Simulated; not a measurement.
# What HF and r²SCAN cost for C5H9NO

C5H9NO (SMILES C=CC(N)=COC) has 16 atoms, and is taken here as neutral and with spin multiplicity 1. A run at the r²SCAN-D4/def2-SVP level (143 basis functions) took 4.5 s, on 2 threads of an Intel Xeon at 2.5 GHz (Skylake/Cascade Lake). Every run below took under ten seconds.

Neighbour distances include: C–O 1.38 to 1.40 Å, C–N 1.40 Å, C–C 1.33 to 1.45 Å, N–H 1.01 Å. Single points, computed with an electronic-structure code. Hardware for each run: 2 threads of an Intel Xeon at 2.5 GHz (Skylake/Cascade Lake).

| Method | Basis | Energy (hartree) | HOMO–LUMO gap (eV) | Wall time | Notes |
| --- | --- | --- | --- | --- | --- |
| r²SCAN-D4 | def2-SVP (143 functions) | −325.44016 | 3.46 | 4.5 s | no search from other starts |
| HF | STO-3G (44 functions) | −319.75218 | – | 0.73 s |  |

No cost ratio is given, since the runs differ in settings.

The r²SCAN-D4/def2-SVP run was launched with `dft run input.yaml --threads 2 --pin off --max-ram 5220MiB --events-out events.jsonl --progress --plain --runs-dir runs`.

Times are wall-clock times, each measured once on a host shared with other jobs, which makes it rough. The program was a development build of December 2026, and later builds may differ in speed. Unless noted, its times include a search for a lower state from other starts. Results belong to these settings; their convergence is not shown here.
